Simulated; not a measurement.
# Al15P15H34 at 3 levels of theory: results, times and hardware

Al15P15H34 has 64 atoms, and is taken here as neutral and with spin multiplicity 1. A run at the PBE0-D4/def2-SVP level (710 basis functions) finished in 16 s, on one NVIDIA H100 GPU and 4 threads of an AMD EPYC 7R13 (Zen 3), building on an earlier run. Every run below took under a minute.

Neighbour distances: Al–P 2.31 to 2.44 Å, P–H 1.43 to 1.44 Å, Al–H 1.59 to 1.62 Å. Single points, computed with an electronic-structure code. Settings: def2-SVP (710 functions); no search from other starts; density fitting; started from an earlier run. Each one ran with one NVIDIA H100 GPU and 4 threads of an AMD EPYC 7R13 (Zen 3).
- PBE-D4: 10 s; energy −8771.08996 hartree, HOMO–LUMO gap 2.88 eV
- r²SCAN-D4 (also forces): 15 s; energy −8774.76444 hartree, HOMO–LUMO gap 3.25 eV, dipole 22.63 D
- PBE0-D4 (also forces): 16 s; energy −8771.97483 hartree, HOMO–LUMO gap 4.51 eV, dipole 22.81 D

No ratio to PBE-D4 is drawn for r²SCAN-D4 or PBE0-D4, since the runs differ in settings.

The PBE0-D4 run was launched with `dft run in.yaml --threads 4 --pin off --events-out ev --progress --plain --max-ram 66560MiB --backend cuda --devices 0, --max-vram 37GiB`.

Each time is the wall time of a single run on a host shared with other jobs, which makes it rough. Other jobs may have used the GPU too. The program was a development build of December 2026, and later builds may differ in speed. Results belong to these settings; their convergence is not shown here.
